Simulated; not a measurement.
What PBE and PBE0 cost for Ti3Si2

Ti3Si2 has 5 atoms, and is taken here with a charge of −1 and with spin multiplicity 2. A run at the PBE0-D4/def2-TZVPD level (230 basis functions) finished in 2.5 min, on 4 threads of an Arm Neoverse V1. Every run below took under five minutes.

Neighbour distances: Ti–Ti 2.45 to 2.84 Å, Ti–Si 2.42 to 2.47 Å. Single points, run with an electronic-structure code. Settings: def2-TZVPD (230 functions); unrestricted; no search from other starts. Each one ran with 4 threads of an Arm Neoverse V1.

Method     Energy (hartree)  Wall time  Notes
PBE-D4     −3126.44612       42 s       started from an earlier run
r²SCAN-D4  −3127.20478       1.7 min    started from an earlier run
PBE0-D4    −3126.46372       2.5 min

No ratio to PBE-D4 is drawn for r²SCAN-D4 or PBE0-D4, because of different settings or a start from an earlier run. The highest filled level lies above zero in at least one run, where the extra charge is then held only by the finite basis. ⟨S²⟩ of the unrestricted determinant reaches 2.23, against 0.75 for a pure spin state.

The PBE0-D4 run was launched with:
    dft run in.yaml --threads 4 --pin off --events-out ev --progress --plain --max-ram 4787MiB

Each time is the wall time of a single run on a host shared with other jobs, which makes it rough. The program was a development build of December 2026, and later builds may differ in speed. Results belong to these settings; their convergence is not shown here.
